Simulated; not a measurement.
# Timings for CH5GeNSSi: r²SCAN, CCSD(T) and more

CH5GeNSSi (SMILES N#C[SiH2][GeH2][SH]) has 10 atoms, and is taken here as neutral and with spin multiplicity 1. A run at the CCSD(T)/def2-SVP level (121 basis functions) needed 9.3 s, on 2 threads of an Intel Xeon 6975P-C (Granite Rapids). Every run below took under ten seconds.

Neighbour distances include: Ge–S 2.23 Å, Ge–Si 2.39 Å, Si–C 1.86 Å, C–N 1.16 Å. Single points, computed with an electronic-structure code. Each run used 2 threads of an Intel Xeon 6975P-C (Granite Rapids).
- MP2 (def2-TZVPP, 264 functions; 21 frozen orbitals): 6.3 s; energy −2858.04076 hartree, correlation energy −0.89291 hartree
- CCSD(T) (def2-SVP, 121 functions; 21 frozen orbitals): 9.3 s; energy −2857.33794 hartree, correlation energy −0.80784 hartree

No cost ratio is given, since the runs differ in settings.

Another geometry was used too. Neighbour distances include: Ge–S 2.21 Å, Ge–Si 2.37 Å, Si–C 1.87 Å, C–N 1.15 Å. Single point, run with an electronic-structure code. Settings: def2-SVP (121 functions); no search from other starts. r²SCAN-D4 took 1.3 s on 2 threads of an Intel Xeon 6975P-C (Granite Rapids). Result: energy −2859.90155 hartree, HOMO–LUMO gap 4.88 eV.

The CCSD(T)/def2-SVP run was launched with `dft run input.yaml --threads 2 --pin off --max-ram 5220MiB --events-out events.jsonl --progress --plain --runs-dir runs`.

Times are wall-clock times, each measured once on a host shared with other jobs, which makes it rough. The program was a development build of December 2026, and later builds may differ in speed. Unless noted, its times include a search for a lower state from other starts. The results hold for the settings shown, and need not be converged.
